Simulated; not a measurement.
# LiBSi2H3Br at 2 levels of theory: results, times and hardware

LiBSi2H3Br has 8 atoms, and is taken here as neutral and with spin multiplicity 1. A run at the r²SCAN-D4/def2-SVP level (106 basis functions) needed 2.9 s, on 2 threads of an Arm Neoverse V2. Every run below took under ten seconds.

Neighbour distances include: B–Br 1.92 Å, Li–Br 2.49 Å, Si–Si 2.23 Å, B–Si 1.90 Å. Single points, run with an electronic-structure code. Each one ran with 2 threads of an Arm Neoverse V2.
- r²SCAN-D4 (def2-SVP, 106 functions; no search from other starts): 2.9 s; energy −3186.59687 hartree
- HF (STO-3G, 49 functions): 0.30 s; energy −3149.25806 hartree

No cost ratio is given, since the runs differ in settings.

The r²SCAN-D4/def2-SVP run was launched with `dft run input.yaml --threads 2 --pin off --max-ram 4350MiB --events-out events.jsonl --progress --plain --runs-dir runs`.

Each time is the wall time of a single run on a shared host, where other jobs can slow it. The times of the program are those of a development build of December 2026. Unless noted, its times include a search for a lower state from other starts. Results belong to these settings; their convergence is not shown here.
